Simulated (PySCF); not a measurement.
# How long does PBE0 take for C2H7NSi2?

C2H7NSi2 (SMILES N#C[SiH2]C[SiH3]) has 12 atoms, and is taken here as neutral and with spin multiplicity 1. A TDDFT calculation at the PBE0/def2-SVPD level (164 basis functions) needed 13 s in PySCF, on 1 thread of an Arm Neoverse V2.

Neighbour distances: Si–C 1.87 to 1.91 Å, C–N 1.15 Å, Si–H 1.46 to 1.47 Å, C–H 1.09 Å. TDDFT calculations with polarisability, run with PySCF 2.14.0 (with in-house routines). Settings: density fitting. Hardware for each run: 1 thread of an Arm Neoverse V2.

| Method | Basis | Lowest singlet excitation (eV) | HOMO–LUMO gap (eV) | Wall time | Notes |
| --- | --- | --- | --- | --- | --- |
| HCTH407 | Sadlej pVTZ (199 functions) | 6.37 | 6.25 | 16 s | 6 singlets and 5 triplets; continuum solvent, tetrahydrofuran |
| PBE0 | def2-SVPD (164 functions) | 7.12 | 8.58 | 13 s | 6 singlets and 2 triplets |

No cost ratio is given, since the runs differ in settings.

Each time is the wall time of a single run on a host shared with other jobs, which makes it rough. The results hold for the settings shown, and need not be converged.
